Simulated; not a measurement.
# How long does PBE-QIDH take for C21H18N2S3?

C21H18N2S3 has 44 atoms, and is taken here with a charge of −1 and with spin multiplicity 2. A run at the PBE-QIDH/def2-TZVP level (932 basis functions) needed 35 s, on one NVIDIA H100 GPU and 2 threads of an AMD EPYC 7R13 (Zen 3), building on an earlier run. Every run below took under a minute.

Neighbour distances: C–S 1.75 to 1.77 Å, C–N 1.18 to 1.45 Å, C–C 1.37 to 1.44 Å, C–H 1.10 to 1.12 Å. Single points, computed with an electronic-structure code. Settings: def2-TZVP (932 functions); unrestricted; no search from other starts; density fitting. Each one ran with one NVIDIA H100 GPU and 2 threads of an AMD EPYC 7R13 (Zen 3).
- PBE-D4 (started from an earlier run): 13 s; energy −2113.91101 hartree
- PBE0-D4: 17 s; energy −2114.04312 hartree
- PBE-QIDH (38 frozen orbitals; started from an earlier run): 35 s; energy −2113.53084 hartree

No ratio to PBE-D4 is drawn for PBE0-D4 or PBE-QIDH, because of different settings or a start from an earlier run. ⟨S²⟩ of the unrestricted determinant reaches 1.46, against 0.75 for a pure spin state.

The PBE-QIDH run was launched with `dft run in.yaml --threads 2 --pin off --events-out ev --progress --plain --max-ram 32768MiB --backend cuda --devices 0, --max-vram 18GiB`.

Times are wall-clock times, each measured once on a host shared with other jobs, which makes it rough. Other jobs may have used the GPU too. The program was a development build of December 2026, and later builds may differ in speed. Results belong to these settings; their convergence is not shown here.
